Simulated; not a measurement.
# What LDA and CCSD(T) cost for GaBSiH6S

GaBSiH6S (SMILES B[S][GaH][SiH3]) has 10 atoms, and is taken here as neutral and with spin multiplicity 1. A run at the CCSD(T)/def2-TZVPP level (247 basis functions) finished in 13 s, on one NVIDIA H100 GPU and 2 threads of an AMD EPYC 7R13 (Zen 3). Every run below took under a minute.

Neighbour distances include: Ga–S 2.24 Å, Ga–Si 2.41 Å, B–S 1.78 Å, Ga–H 1.57 Å. Single points, run with an electronic-structure code.

| Method | Basis | Energy (hartree) | Correlation energy (hartree) | HOMO–LUMO gap (eV) | Dipole (D) | Wall time | Hardware | Notes |
| --- | --- | --- | --- | --- | --- | --- | --- | --- |
| LDA | def2-TZVPP (247 functions) | −2635.15733 | – | 3.44 | – | 3.4 s | 2 threads, AMD EPYC 7R13 (Zen 3) |  |
| BLYP-D4 | def2-TZVPP (247 functions) | −2641.11473 | – | 3.53 | – | 4.0 s | 2 threads, AMD EPYC 7R13 (Zen 3) |  |
| B97M-V | def2-TZVPP (247 functions) | −2640.52776 | – | 3.99 | – | 14 s | 2 threads, AMD EPYC 7R13 (Zen 3) |  |
| r²SCAN-D4 | def2-TZVPP (247 functions) | −2640.97466 | – | 4.03 | 1.34 | 9.0 s | 2 threads, AMD EPYC 7R13 (Zen 3) | also forces |
| HSE06-D4 | def2-TZVPP (247 functions) | −2640.49177 | – | 4.70 | – | 7.0 s | 2 threads, AMD EPYC 7R13 (Zen 3) |  |
| PBE0-D4 | def2-TZVPP (247 functions) | −2640.50932 | – | 5.46 | – | 6.0 s | 2 threads, AMD EPYC 7R13 (Zen 3) |  |
| ωB97X-V | def2-TZVPP (247 functions) | −2640.76924 | – | 9.59 | – | 14 s | 2 threads, AMD EPYC 7R13 (Zen 3) |  |
| PBE-QIDH | def2-TZVPP (247 functions) | −2639.98913 | – | – | – | 10 s | 2 threads, AMD EPYC 7R13 (Zen 3) | 20 frozen orbitals |
| MP2 | def2-QZVPP (466 functions) | −2638.93354 | −0.91249 | – | – | 18 s | 1 × NVIDIA H100 + 2 threads, AMD EPYC 7R13 (Zen 3) | 20 frozen orbitals |
| RPA@PBE | def2-TZVPP (247 functions) | −2639.01038 | −1.12228 | – | – | 6.5 s | 2 threads, AMD EPYC 7R13 (Zen 3) | 20 frozen orbitals |
| CCSD(T) | def2-TZVPP (247 functions) | −2638.67487 | −0.71504 | – | – | 13 s | 1 × NVIDIA H100 + 2 threads, AMD EPYC 7R13 (Zen 3) | 20 frozen orbitals |

With matching settings and hardware, B97M-V/def2-TZVPP took about 3.5 times as long as BLYP-D4/def2-TZVPP, PBE0-D4/def2-TZVPP about 1.5 times and PBE-QIDH/def2-TZVPP about 2.5 times. No ratio to BLYP-D4/def2-TZVPP is drawn for some of the others, because of different hardware or settings or possibly different loads on the hosts.

The CCSD(T)/def2-TZVPP run was launched with `dft run in.yaml --threads 2 --pin off --events-out ev --progress --plain --max-ram 32768MiB --backend cuda --devices 0, --max-vram 18GiB`.

Times are wall-clock times, each measured once on a host shared with other jobs, which makes it rough. Other jobs may have used the GPU too. The times of the program are those of a development build of December 2026. Unless noted, its times include a search for a lower state from other starts. Results belong to these settings; their convergence is not shown here.
